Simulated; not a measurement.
# What PBE and r²SCAN cost for Ta2B2C3

The system is a crystal of composition Ta2B2C3. A run at the r²SCAN level (7 atoms, 12×12×6 k mesh) finished in 67 s, on 1 thread of an Arm Neoverse V1. Every run below took under five minutes.

Cell: 7 atoms, space group C2/m, edges of 4.313, 4.313 and 6.382 Å, angles of 105.4°, 105.4° and 38.9°, 10.23 Å³ per atom. Single points with forces and stress, computed with an electronic-structure code. Settings: a 12×12×6 k mesh; no spin polarisation. Each run used 1 thread of an Arm Neoverse V1.
- PBE (plane waves to 420 eV with PAW; also bands on a path, DOS, Bader charges, populations and fields on a grid): 3.9 min; no gap, pressure 0.0 GPa, largest force 0.005 eV/Å
- r²SCAN (plane waves to 500 eV with PAW): 67 s; no gap, pressure −2.9 GPa, largest force 0.175 eV/Å

No cost ratio is given, since the runs differ in settings.

The r²SCAN run was launched with `dft run input.yaml --threads 1 --pin off --max-ram 2560MiB --backend cpu --events-out ev --progress --plain --runs-dir out`.

Times are wall-clock times, each measured once on a host shared with other jobs, which makes it rough. The program was a development build of December 2026, and later builds may differ in speed. The results hold for the settings shown, and need not be converged.
